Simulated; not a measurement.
# Timings for CH2AgOZn: MP2 and CCSD(T)

CH2AgOZn (SMILES [CH2-][O][Zn][Ag]) has 6 atoms, and is taken here with a charge of −1 and with spin multiplicity 3, which need not be its ground state. A run at the CCSD(T)/def2-SVPD level (127 basis functions) finished in 5.2 min, on 2 threads of an Arm Neoverse V2. Every run below took under ten minutes.

Neighbour distances: Ag–Zn 2.55 Å, Zn–O 1.93 Å, C–O 1.32 Å, C–H 1.10 Å. Single points, run with an electronic-structure code. Settings: unrestricted; core potential. Each one ran with 2 threads of an Arm Neoverse V2.

| Method | Basis | Energy (hartree) | Correlation energy (hartree) | Wall time | Notes |
| --- | --- | --- | --- | --- | --- |
| MP2 | def2-TZVPPD (234 functions) | −2039.75897 | −1.90662 | 24 s | 7 frozen orbitals |
| CCSD(T) | def2-SVPD (127 functions) | −2038.52264 | −1.07071 | 5.2 min | 7 frozen orbitals |

No cost ratio is given, since the runs differ in settings.

The CCSD(T)/def2-SVPD run was launched with `dft run input.yaml --threads 2 --pin off --max-ram 4350MiB --events-out events.jsonl --progress --plain --runs-dir runs`.

Each time is the wall time of a single run on a shared host, where other jobs can slow it. The times of the program are those of a development build of December 2026. Unless noted, its times include a search for a lower state from other starts. Results belong to these settings; their convergence is not shown here.
